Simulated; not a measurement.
# Timings for C2H5AlBClO: PBE, CCSD(T) and more

C2H5AlBClO (SMILES OB[C]([AlH2])=CCl) has 11 atoms, and is taken here as neutral and with spin multiplicity 1. A run at the CCSD(T)/def2-TZVPP level (278 basis functions) needed 4.1 min, on 4 threads of an Arm Neoverse V2. Every run below took under five minutes.

Neighbour distances include: C–Cl 1.74 Å, Al–C 1.95 Å, B–O 1.36 Å, C–C 1.33 Å. Single points, computed with an electronic-structure code. Hardware for each run: 4 threads of an Arm Neoverse V2.

| Method | Basis | Energy (hartree) | Correlation energy (hartree) | HOMO–LUMO gap (eV) | Dipole (D) | Wall time | Notes |
| --- | --- | --- | --- | --- | --- | --- | --- |
| PBE-D4 | def2-TZVPP (278 functions) | −881.49047 | – | 3.89 | 1.15 | 3.5 s | also forces |
| r²SCAN-D4 | def2-TZVPP (278 functions) | −881.87793 | – | 4.32 | 1.16 | 7.0 s | also forces |
| PBE0-D4 | def2-TZVPP (278 functions) | −881.56262 | – | 5.86 | – | 4.1 s |  |
| ωB97M-V | def2-TZVPP (278 functions) | −881.92631 | – | 9.76 | 1.19 | 15 s | also forces |
| ωB97X-V | def2-TZVPP (278 functions) | −881.87255 | – | 10.08 | – | 10 s |  |
| B2PLYP | def2-TZVPP (278 functions) | −881.64509 | – | – | – | 8.0 s | 14 frozen orbitals |
| MP2 | def2-QZVPP (518 functions) | −880.74833 | −0.99246 | – | – | 30 s | 14 frozen orbitals |
| CCSD(T) | def2-TZVPP (278 functions) | −880.74013 | −1.01210 | – | – | 4.1 min | 14 frozen orbitals |

At the same numerical settings on the same kind of machine, r²SCAN-D4/def2-TZVPP took about 2.0 times as long as PBE-D4/def2-TZVPP, and ωB97M-V/def2-TZVPP about 4.1 times. No ratio to PBE-D4/def2-TZVPP is drawn for the other higher levels, since the runs differ in settings.

The CCSD(T)/def2-TZVPP run was launched with `dft run in.yaml --threads 4 --pin off --events-out ev --progress --plain --max-ram 10444MiB`.

Each time is the wall time of a single run on a shared host, where other jobs can slow it. The times of the program are those of a development build of December 2026. Unless noted, its times include a search for a lower state from other starts. Results belong to these settings; their convergence is not shown here.
